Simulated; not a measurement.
# In8Sb5As3: results and run times by method

The system is a periodic cell of composition In8Sb5As3. A run at the r²SCAN level (64 atoms, 1×1×1 shifted k mesh) needed 6.2 s, on one NVIDIA GB200 GPU and 8 threads of an Arm Neoverse V2. Every run below took under ten seconds.

Cell: 64 atoms, edges of 12.712 Å, angles of 90°, 32.10 Å³ per atom. Single point with forces, populations and analysis of states, computed with an electronic-structure code. Settings: plane waves to 500 eV with PAW; a 1×1×1 shifted k mesh; no spin polarisation; symmetry off. r²SCAN took 6.2 s on one NVIDIA GB200 GPU and 8 threads of an Arm Neoverse V2. Result: gap 1.04 eV, largest force 0.022 eV/Å.

Starting cell: 64 atoms, space group P1, edges of 12.711 Å, angles of 90°, 32.09 Å³ per atom. Relaxation of the atoms and part of the cell, computed with an electronic-structure code. Further output: populations. Settings: plane waves to 420 eV with PAW; a 1×1×1 shifted k mesh; no spin polarisation; symmetry off. PBEsol took 6.5 s on one NVIDIA GB200 GPU and 8 threads of an Arm Neoverse V2. Result: relaxed volume 32.10 Å³/atom, gap 0.68 eV.

The r²SCAN run was launched with `dft run in.yaml --threads 8 --pin off --max-ram 118750MiB --runs-dir r --events-out ev --progress --plain --backend cuda --devices 0, --max-vram 170GiB`.

Times are wall-clock times, each measured once on a host shared with other jobs, which makes it rough. Other jobs may have used the GPU too. The times of the program are those of a development build of December 2026. Gaps are read on the k mesh, which can miss the band edges. Results belong to these settings; their convergence is not shown here.
